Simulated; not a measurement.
# What PBE and SC-NEVPT2 cost for B2O

B2O has 3 atoms, and is taken here with a charge of +1 and with spin multiplicity 2. A run at the SC-NEVPT2(5,5)/cc-pVDZ level (42 basis functions) finished in 1.1 s, on 1 thread of an Intel Xeon 6975P-C (Granite Rapids).

Neighbour distances: B–O 1.30 to 1.33 Å. Single points, computed with an electronic-structure code. Settings: cc-pVDZ (42 functions). Each run used 1 thread of an Intel Xeon 6975P-C (Granite Rapids).

| Method | Energy (hartree) | Correlation energy (hartree) | Wall time | Notes |
| --- | --- | --- | --- | --- |
| PBE | −124.30907 | – | 0.87 s | unrestricted |
| r²SCAN | −124.39387 | – | 3.7 s | unrestricted; also forces |
| HF | −123.83241 | – | 0.45 s | unrestricted |
| B3LYP | −124.47396 | – | 0.54 s | unrestricted |
| r²SCANh | −124.38559 | – | 3.1 s | unrestricted |
| ωB97M-V | −124.42944 | – | 2.3 s | unrestricted; also forces |
| PBE-QIDH | −124.25103 | – | 2.5 s | 3 frozen orbitals; unrestricted |
| MP2 | −124.15171 | −0.25768 | 0.57 s | 3 frozen orbitals; unrestricted; scalar-relativistic |
| RPA@PBE | −124.28492 | −0.49517 | 1.1 s | 3 frozen orbitals; unrestricted |
| SC-NEVPT2(5,5) | −124.09519 | – | 1.1 s | frozen core; restricted open-shell; no search from other starts; also forces |

No ratio to PBE is drawn for the higher levels, because of different settings or searches for a lower state. ⟨S²⟩ of the unrestricted determinant reaches 1.00, against 0.75 for a pure spin state.

The SC-NEVPT2(5,5) run was launched with `dft run in.yaml --threads 1 --pin off --events-out ev --progress --plain --max-ram 2393MiB`.

Times are wall-clock times, each measured once on a host shared with other jobs, which makes it rough. The times of the program are those of a development build of December 2026. Unless noted, its times include a search for a lower state from other starts. Results belong to these settings; their convergence is not shown here.
